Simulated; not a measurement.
# The cost of calculations on W23ReSe48

The system is a supercell of composition W23ReSe48 with a charge of +1 per cell. A run at the HSE06 level (72 atoms, 1×1×1 shifted k mesh) took 43 s, on one NVIDIA H100 GPU and 4 threads of an AMD EPYC 7R13 (Zen 3), building on an earlier run. Every run below took under a minute.

Cell: 72 atoms, edges of 11.258, 11.258 and 12.826 Å, angles of 90°, 90° and 120°, 19.55 Å³ per atom. Single points with forces, computed with an electronic-structure code. Settings: no spin polarisation. Each one ran with one NVIDIA H100 GPU and 4 threads of an AMD EPYC 7R13 (Zen 3).

| Method | Basis | k mesh | Gap (eV) | Largest force (eV/Å) | Wall time | Notes |
| --- | --- | --- | --- | --- | --- | --- |
| PBE | PAW (an earlier set), 420 eV | 2×2×2 shifted | 1.17 | 0.070 | 16 s | started from an earlier run; also populations and analysis of states |
| r²SCAN | PAW (an earlier set), 500 eV | 2×2×2 shifted | 1.29 | 0.372 | 8.2 s |  |
| HSE06 | PAW (an earlier set), 420 eV | 1×1×1 shifted | 2.13 | 0.592 | 43 s | started from an earlier run; also populations and analysis of states |

No ratio to PBE is drawn for r²SCAN or HSE06, since the runs differ in settings.

Each time is the wall time of a single run on a shared host, where other jobs can slow it. Other jobs may have used the GPU too. The program was a development build of December 2026, and later builds may differ in speed. Gaps lie between the cell's highest filled and lowest empty level on the k mesh. Results belong to these settings; their convergence is not shown here.
